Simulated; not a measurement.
# What PBE and r²SCAN cost for Be8Se8

Be8Se8 has 16 atoms, and is taken here as neutral and with spin multiplicity 3, which need not be its ground state. A run at the r²SCAN-D4/def2-SVP level (328 basis functions) took 85 s, on 4 threads of an Arm Neoverse V2, building on an earlier run. Every run below took under five minutes.

Neighbour distances: Be–Se 2.00 to 2.46 Å, Be–Be 2.33 to 2.38 Å. Single points, run with an electronic-structure code. Settings: def2-SVP (328 functions); unrestricted; no search from other starts. Each run used 4 threads of an Arm Neoverse V2.

| Method | Energy (hartree) | Wall time | Notes |
| --- | --- | --- | --- |
| PBE-D4 | −19325.59866 | 41 s |  |
| r²SCAN-D4 | −19328.58488 | 85 s | started from an earlier run |

No cost ratio is given, since the runs differ in settings.

The r²SCAN-D4 run was launched with `dft run in.yaml --threads 4 --pin off --events-out ev --progress --plain --max-ram 6963MiB`.

Each time is the wall time of a single run on a host shared with other jobs, which makes it rough. The program was a development build of December 2026, and later builds may differ in speed. The results hold for the settings shown, and need not be converged.
